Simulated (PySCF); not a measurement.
# The cost of calculations on C5H12FPSi

C5H12FPSi (SMILES C[Si](C)(C)CP=CF) has 20 atoms, and is taken here as neutral and with spin multiplicity 1. An NMR calculation at the PBE0/pcSseg-1 level (210 basis functions) took 48 s in PySCF, on 1 thread of an Arm Neoverse V1.

Neighbour distances: C–P 1.68 to 1.85 Å, Si–C 1.88 to 1.90 Å, C–F 1.33 Å, C–H 1.10 Å. NMR calculations, computed with PySCF 2.14.0 (with in-house routines). Settings: pcSseg-1 (210 functions); density fitting. Hardware for each run: 1 thread of an Arm Neoverse V1.
- PBE0 (continuum solvent, tetrahydrofuran): 48 s; mean C shielding 138.8 ppm, mean H shielding 30.20 ppm, HOMO–LUMO gap 5.44 eV
- WP04: 37 s; mean C shielding 125.9 ppm, mean H shielding 30.62 ppm, HOMO–LUMO gap 4.52 eV

No cost ratio is given, since the runs differ in settings.

Each time is the wall time of a single run on a host shared with other jobs, which makes it rough. Results belong to these settings; their convergence is not shown here.
